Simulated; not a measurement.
What r²SCAN and CCSD(T) cost for B2SiH4OF

B2SiH4OF (SMILES BOB(F)[SiH2]) has 9 atoms, and is taken here as neutral and with spin multiplicity 2. A run at the CCSD(T)/def2-SVP level (94 basis functions) finished in 21 s, on 2 threads of an Arm Neoverse V2. Every run below took under a minute.

Neighbour distances include: B–Si 2.00 Å, B–F 1.33 Å, B–O 1.34 Å, Si–H 1.49 Å. Single points, run with an electronic-structure code. Settings: unrestricted. Each run used 2 threads of an Arm Neoverse V2.

Method   Basis                       Energy (hartree)  Correlation energy (hartree)  Wall time  Notes
MP2      def2-TZVPP (222 functions)  −515.90899        −0.77310                      6.6 s      9 frozen orbitals
CCSD(T)  def2-SVP (94 functions)     −515.42921        −0.66681                      21 s       9 frozen orbitals

No cost ratio is given, since the runs differ in settings.

Another geometry was used too. Neighbour distances include: B–Si 1.91 Å, B–F 1.36 Å, B–O 1.30 to 1.32 Å, Si–H 1.46 Å. Single point, run with an electronic-structure code. Settings: def2-SVP (94 functions); unrestricted; no search from other starts. r²SCAN-D4 took 3.3 s on 2 threads of an Arm Neoverse V2. Result: energy −516.33098 hartree.

The CCSD(T)/def2-SVP run was launched with:
    dft run input.yaml --threads 2 --pin off --max-ram 4350MiB --events-out events.jsonl --progress --plain --runs-dir runs

Times are wall-clock times, each measured once on a host shared with other jobs, which makes it rough. The times of the program are those of a development build of December 2026. Unless noted, its times include a search for a lower state from other starts. The results hold for the settings shown, and need not be converged.
